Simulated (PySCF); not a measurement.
# Timings for C5H7FO: B97-2 and PBE0

C5H7FO (SMILES FC1CCC2OC12) has 14 atoms, and is taken here as neutral and with spin multiplicity 1. An NMR calculation at the PBE0/pcSseg-1 level (154 basis functions) took 18 s in PySCF, on 1 thread of an AMD EPYC 9R14 (Zen 4). Every run below took under a minute.

Neighbour distances: C–F 1.37 Å, C–O 1.40 Å, C–C 1.46 to 1.53 Å, C–H 1.08 to 1.10 Å. NMR calculations, computed with PySCF 2.14.0 (with in-house routines). Settings: pcSseg-1 (154 functions); density fitting. Each run used 1 thread of an AMD EPYC 9R14 (Zen 4).

| Method | Mean C shielding (ppm) | Mean H shielding (ppm) | HOMO–LUMO gap (eV) | Wall time | Notes |
| --- | --- | --- | --- | --- | --- |
| B97-2 | 134.2 | 29.02 | 9.25 | 9.3 s | continuum solvent, tetrahydrofuran |
| PBE0 | 134.9 | 29.07 | 9.20 | 18 s | also field gradients and fields on a grid |

No ratio is drawn from the two times, since the runs differ in settings.

Each time is the wall time of a single run on a shared host, where other jobs can slow it. The results hold for the settings shown, and need not be converged.
